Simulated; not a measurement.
The cost of calculations on CH2BSi

CH2BSi has 5 atoms, and is taken here as neutral and with spin multiplicity 2. A run at the CCSD(T)/def2-TZVPP level (132 basis functions) finished in 31 s, on 2 threads of an Arm Neoverse V2.

Neighbour distances: B–Si 1.87 Å, B–C 1.43 Å, Si–H 1.48 Å. Single points, run with an electronic-structure code. Settings: def2-TZVPP (132 functions); unrestricted. Each one ran with 2 threads of an Arm Neoverse V2.

Method     Energy (hartree)  Correlation energy (hartree)  Wall time  Notes
PBE-D4     −353.19369        –                             6.0 s
r²SCAN-D4  −353.36523        –                             17 s
B3LYP-D4   −353.46667        –                             4.6 s
PBE0-D4    −353.22237        –                             8.0 s
ωB97M-V    −353.37704        –                             19 s
CCSD(T)    −352.81494        −0.34585                      31 s       7 frozen orbitals

No ratio to PBE-D4 is drawn for the higher levels, because of different settings or searches for a lower state. ⟨S²⟩ of the unrestricted determinant reaches 2.09, against 0.75 for a pure spin state. The T1 diagnostic reaches 0.091, so coupled cluster is less dependable here than usual.

The CCSD(T) run was launched with:
    dft run in.yaml --threads 2 --pin off --events-out ev --progress --plain --max-ram 4352MiB

Times are wall-clock times, each measured once on a host shared with other jobs, which makes it rough. The times of the program are those of a development build of December 2026. Unless noted, its times include a search for a lower state from other starts. Results belong to these settings; their convergence is not shown here.
